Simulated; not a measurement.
# AlNH3OF at 2 levels of theory: results, times and hardware

AlNH3OF (SMILES [NH2][Al]([OH])[F]) has 7 atoms, and is taken here as neutral and with spin multiplicity 3, which need not be its ground state. A run at the PBE0/def2-TZVPD level (187 basis functions) finished in 4.2 s, on 1 thread of an AMD EPYC 9R45 (Zen 5).

Neighbour distances include: Al–F 1.66 Å, Al–O 1.69 Å, Al–N 1.75 Å, O–H 0.96 Å. Single point, computed with an electronic-structure code. Settings: def2-TZVPD (187 functions); unrestricted. PBE0 took 4.2 s on 1 thread of an AMD EPYC 9R45 (Zen 5). Result: energy −473.79756 hartree.

Another geometry was used too. Neighbour distances include: Al–F 1.65 Å, Al–O 1.64 Å, Al–N 1.77 Å, O–H 0.95 Å. Single point, computed with an electronic-structure code. Settings: def2-SVP (75 functions); unrestricted; no search from other starts. r²SCAN-D4 took 1.1 s on 1 thread of an AMD EPYC 9R45 (Zen 5). Result: energy −473.62270 hartree.

The PBE0/def2-TZVPD run was launched with `dft run input.yaml --threads 1 --pin off --max-ram 2610MiB --events-out events.jsonl --progress --plain --runs-dir runs`.

Times are wall-clock times, each measured once on a host shared with other jobs, which makes it rough. The program was a development build of December 2026, and later builds may differ in speed. Unless noted, its times include a search for a lower state from other starts. The results hold for the settings shown, and need not be converged.
